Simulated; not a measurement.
# Timings for C2H8CuP: PBE, PBE0 and more

C2H8CuP has 12 atoms, and is taken here with a charge of −1 and with spin multiplicity 2. A run at the PBE0-D4/def2-TZVPD level (237 basis functions) took 23 s, on 4 threads of an Arm Neoverse V1, building on an earlier run. Every run below took under a minute.

Neighbour distances include: Cu–P 2.20 Å, C–P 1.85 Å, Cu–H 1.53 Å, P–H 1.44 Å. Single points, run with an electronic-structure code. Settings: def2-TZVPD (237 functions); unrestricted; no search from other starts; started from an earlier run. Hardware for each run: 4 threads of an Arm Neoverse V1.
- PBE-D4: 13 s; energy −2062.43509 hartree
- r²SCAN-D4: 36 s; energy −2062.85199 hartree
- PBE0-D4: 23 s; energy −2062.46511 hartree

No ratio to PBE-D4 is drawn for r²SCAN-D4 or PBE0-D4, because of a start from an earlier run. The highest filled level lies above zero in at least one run, where the extra charge is then held only by the finite basis.

The PBE0-D4 run was launched with `dft run in.yaml --threads 4 --pin off --events-out ev --progress --plain --max-ram 3916MiB`.

Each time is the wall time of a single run on a host shared with other jobs, which makes it rough. The times of the program are those of a development build of December 2026. Results belong to these settings; their convergence is not shown here.
